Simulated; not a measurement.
Timings for C15H15Br3MoN3: PBE, B3LYP and more

C15H15Br3MoN3 has 37 atoms, and is taken here with a charge of −1 and with spin multiplicity 3, which need not be its ground state. A run at the B3LYP-D4/def2-TZVP level (832 basis functions) finished in 29 s, on one NVIDIA H100 GPU and 2 threads of an AMD EPYC 7R13 (Zen 3), building on an earlier run. Every run below took under a minute.

Neighbour distances include: Mo–Br 2.54 to 2.58 Å, Mo–N 2.20 to 2.22 Å, C–N 1.35 Å, C–C 1.39 to 1.40 Å. Single points, computed with an electronic-structure code. Settings: def2-TZVP (832 functions); unrestricted; no search from other starts; density fitting; core potential. Each one ran with one NVIDIA H100 GPU and 2 threads of an AMD EPYC 7R13 (Zen 3).

Method      Energy (hartree)  Wall time  Notes
LDA         −8518.71221       19 s       started from an earlier run
PBE-D4      −8534.11034       18 s       started from an earlier run
r²SCAN-D4   −8535.72038       24 s       started from an earlier run
B3LYP-D4    −8536.32215       29 s       started from an earlier run
PBE0-D4     −8534.37606       27 s
r²SCAN0-D4  −8535.56643       31 s       started from an earlier run

No ratio to PBE-D4 is drawn for the higher levels, because of different settings or a start from an earlier run. The highest filled level lies above zero in at least one run, where the extra charge is then held only by the finite basis. ⟨S²⟩ of the unrestricted determinant reaches 2.53, against 2.00 for a pure spin state.

The B3LYP-D4 run was launched with:
    dft run in.yaml --threads 2 --pin off --events-out ev --progress --plain --max-ram 32768MiB --backend cuda --devices 0, --max-vram 18GiB

Times are wall-clock times, each measured once on a shared host, where other jobs can slow it. Other jobs may have used the GPU too. The program was a development build of December 2026, and later builds may differ in speed. Results belong to these settings; their convergence is not shown here.
